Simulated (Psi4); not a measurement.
# How long does CCSD take for SiNH2F2?

SiNH2F2 (SMILES N[Si-](F)F) has 6 atoms, and is taken here with a charge of −1 and with spin multiplicity 1. A run at the CCSD/6-311+G** level (108 basis functions) finished in 57 s in Psi4, on 1 thread of an Intel Xeon Platinum 8259CL (Cascade Lake). Every run below took under ten minutes.

Neighbour distances: Si–F 1.70 to 1.71 Å, Si–N 1.81 Å, N–H 1.01 Å. Single points, computed with Psi4 1.11.
- HF (6-311+G**, 108 functions; also forces): 11 s on 1 thread of an Intel Xeon Platinum 8259CL (Cascade Lake); energy −543.64497 hartree, HOMO–LUMO gap 7.99 eV
- B3LYP (6-31G*, 68 functions; Cartesian functions; also forces): 8.4 s on 1 thread of an Intel Xeon 6975P-C (Granite Rapids); energy −545.25793 hartree, HOMO–LUMO gap 5.78 eV
- HSE06 (6-311+G**, 108 functions; also forces): 30 s on 1 thread of an Intel Xeon 6975P-C (Granite Rapids); energy −545.04988 hartree, HOMO–LUMO gap 3.58 eV
- ωB97M-V (6-311+G**, 108 functions): 4.9 min on 1 thread of an Intel Xeon at 2.5 GHz (Skylake/Cascade Lake); energy −545.30858 hartree, HOMO–LUMO gap 7.06 eV
- MP2 (6-311+G**, 108 functions; 8 frozen orbitals): 11 s on 1 thread of an Intel Xeon Platinum 8259CL (Cascade Lake); energy −544.34974 hartree, correlation energy −0.70477 hartree
- CCSD (6-311+G**, 108 functions; 8 frozen orbitals): 57 s on 1 thread of an Intel Xeon Platinum 8259CL (Cascade Lake); energy −544.36398 hartree, correlation energy −0.71901 hartree

At the same numerical settings on the same kind of machine, CCSD/6-311+G** took about 5.1 times as long as MP2/6-311+G**. The highest filled level lies above zero in at least one run, where the extra charge is then held only by the finite basis. MP2/6-311+G** gives 98 % of the correlation energy of CCSD/6-311+G**.

The CCSD/6-311+G** run was launched with `psi4 -i f2h2nsi.inp -o f2h2nsi.out -n 1`.

Each time is the wall time of a single run on a host shared with other jobs, which makes it rough. Results belong to these settings; their convergence is not shown here.
